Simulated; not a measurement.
# Rb2ZrBr6 at 2 levels of theory: results, times and hardware

The system is a crystal of composition Rb2ZrBr6. A relaxation of cell and atoms at the r²SCAN level (9 atoms, 4×4×4 k mesh) took 36 s, on 2 threads of an AMD EPYC 9R45 (Zen 5), building on an earlier run. Every run below took under a minute.

Starting cell: 9 atoms, space group Fm-3m, edges of 7.589 Å, angles of 60°, 34.34 Å³ per atom. Relaxation of cell and atoms, run with an electronic-structure code. Further output: DOS, Bader charges, populations and fields on a grid. Settings: plane waves to 500 eV with PAW; a 4×4×4 k mesh; no spin polarisation; started from an earlier run. r²SCAN took 36 s on 2 threads of an AMD EPYC 9R45 (Zen 5). Result: relaxed volume 34.64 Å³/atom, gap 3.09 eV.

Another cell: 9 atoms, space group Fm-3m, edges of 7.453 Å, angles of 60°, 32.52 Å³ per atom. Single point with forces and stress, computed with an electronic-structure code. Settings: plane waves to 420 eV with PAW; a 3×3×3 k mesh; no spin polarisation. PBE took 4.2 s on 1 thread of an Arm Neoverse V1. Result: gap 2.90 eV, pressure 4.8 GPa, largest force 1.346 eV/Å.

The forces show that the atoms are well away from equilibrium.

The r²SCAN run was launched with `dft run input.yaml --threads 2 --pin off --max-ram 2560MiB --backend cpu --events-out ev --progress --plain --runs-dir out`.

Times are wall-clock times, each measured once on a shared host, where other jobs can slow it. The program was a development build of December 2026, and later builds may differ in speed. Gaps are read on the k mesh, which can miss the band edges. The results hold for the settings shown, and need not be converged.
